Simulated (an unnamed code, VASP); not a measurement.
# How long does HSE06 take for YP?

The system is a crystal of composition YP. A run at the HSE06 level (2 atoms, 6×6×6 k mesh) finished in 19 min in VASP, with 1 MPI rank on an AMD EPYC (Zen 5).

Cell: 2 atoms, space group Pm-3m, edges of 3.476 Å, angles of 90°, 21.00 Å³ per atom. Single points, run with VASP 6.6.1. Settings: no spin polarisation.

| Method | Basis | k mesh | Gap (eV) | Pressure (GPa) | Wall time | Hardware | Notes |
| --- | --- | --- | --- | --- | --- | --- | --- |
| PBE | PAW (P, Y_sv), 500 eV | 6×6×6 shifted | 0.34 | −0.5 | 6.4 s | 1 MPI rank, Intel Xeon (Emerald Rapids) |  |
| PBEsol | PAW (P, Y_sv), 520 eV | 6×6×6 | none | −3.4 | 16 s | 1 MPI rank, Intel Xeon Platinum 8259CL (Cascade Lake) |  |
| r²SCAN | PAW (P, Y_sv), 520 eV | 6×6×6 | none | 0.0 | 87 s | 1 MPI rank, Intel Xeon Platinum 8259CL (Cascade Lake) |  |
| HSE06 | PAW (P, Y_sv), 400 eV | 6×6×6 | none | −0.9 | 19 min | 1 MPI rank, AMD EPYC (Zen 5) |  |
| PBE0 | PAW (P, Y_sv), 400 eV | 6×6×6 | none | −1.0 | 20 min | 1 MPI rank, AMD EPYC (Zen 5) | also fields on a grid |

No ratio to PBE is drawn for r²SCAN, HSE06 or PBE0, since the runs differ in hardware and settings. The times of r²SCAN, HSE06 and PBE0 include a first step with PBE, which took 20 s, 6.7 s and 6.4 s.

Starting cell: 2 atoms, space group Pm-3m, edges of 3.432 Å, angles of 90°, 20.21 Å³ per atom. Relaxation of cell and atoms, computed with the unnamed code. Settings: plane waves to 500 eV with PAW; a 6×6×6 k mesh; no spin polarisation; r²SCAN+rVV10. Result: relaxed volume 20.80 Å³/atom, no gap.

Starting cell: 2 atoms, space group Pm-3m, edges of 3.476 Å, angles of 90°, 21.00 Å³ per atom. Relaxation of cell and atoms, run with VASP 6.6.1. Settings: plane waves to 500 eV with PAW (P, Y_sv); a 4×4×4 k mesh; no spin polarisation. HSE06 took 13 min with 1 MPI rank on an Intel Xeon. Result: relaxed volume 20.72 Å³/atom, no gap.

The time of HSE06 includes a first relaxation with PBE, which took 16 s.

Each step of the HSE06 (single point) run was launched with `mpirun -np 1 vasp_std > vasp.out`.

Each time is the wall time of a single run on a host shared with other jobs, which makes it rough. The unnamed code was a development build of December 2026. Gaps are read on the k mesh, which can miss the band edges. The 4×4×4 mesh is coarse, and a denser one would cost more. Results belong to these settings; their convergence is not shown here.
